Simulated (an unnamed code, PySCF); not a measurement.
The cost of calculations on C8H24N4Si

C8H24N4Si has 37 atoms, and is taken here as neutral and with spin multiplicity 1. A run at the CCSD(T)/def2-SVP level (289 basis functions) needed 16 s in the unnamed code, on one NVIDIA H100 GPU and 4 threads of an AMD EPYC 7R13 (Zen 3).

Neighbour distances: Si–N 1.74 Å, C–N 1.44 Å, C–H 1.10 to 1.11 Å. Single points, run with the unnamed code. Hardware for each run: one NVIDIA H100 GPU and 4 threads of an AMD EPYC 7R13 (Zen 3).

Method     Basis                     Energy (hartree)  Wall time  Notes
LDA        def2-TZVPP                −822.13924        6.3 s      also forces
PBE-D4     def2-TZVPP                −827.25529        6.0 s      also forces
B97M-V     def2-TZVPP                −827.99406        10 s       also forces
r²SCAN-D4  def2-TZVPP                −827.75393        6.6 s      also forces
B3LYP-D4   def2-TZVPP                −828.19144        8.0 s      also forces
PBE0-D4    def2-TZVPP                −827.35478        5.7 s      also forces
ωB97M-V    def2-TZVPP                −827.80890        9.6 s      also forces
PBE-QIDH   def2-TZVPP                −827.17242        7.7 s
MP2        def2-TZVPP                −826.31054        5.2 s
CCSD(T)    def2-SVP (289 functions)  −825.37261        16 s

No ratio to PBE-D4/def2-TZVPP is drawn for the higher levels, because of different settings or a GPU on a shared host.

Neighbour distances: Si–N 1.74 Å, C–N 1.44 Å, C–H 1.10 to 1.11 Å. NMR calculations, computed with PySCF 2.14.0 (with in-house routines). Settings: pcSseg-1 (348 functions); density fitting. Each one ran with 2 threads of an Intel Xeon Platinum 8175M (Skylake).

Method  Mean C shielding (ppm)  Mean H shielding (ppm)  HOMO–LUMO gap (eV)  Notes
KT2     143.4                   28.63                   4.69
PBE0    146.0                   28.86                   6.87                also fields on a grid

Times are wall-clock times, each measured once on a host shared with other jobs, which makes it rough. Other jobs may have used the GPU too. The unnamed code was a development build of December 2026, and later builds may differ in speed. Unless noted, its times include a search for a lower state from other starts. The results hold for the settings shown, and need not be converged.
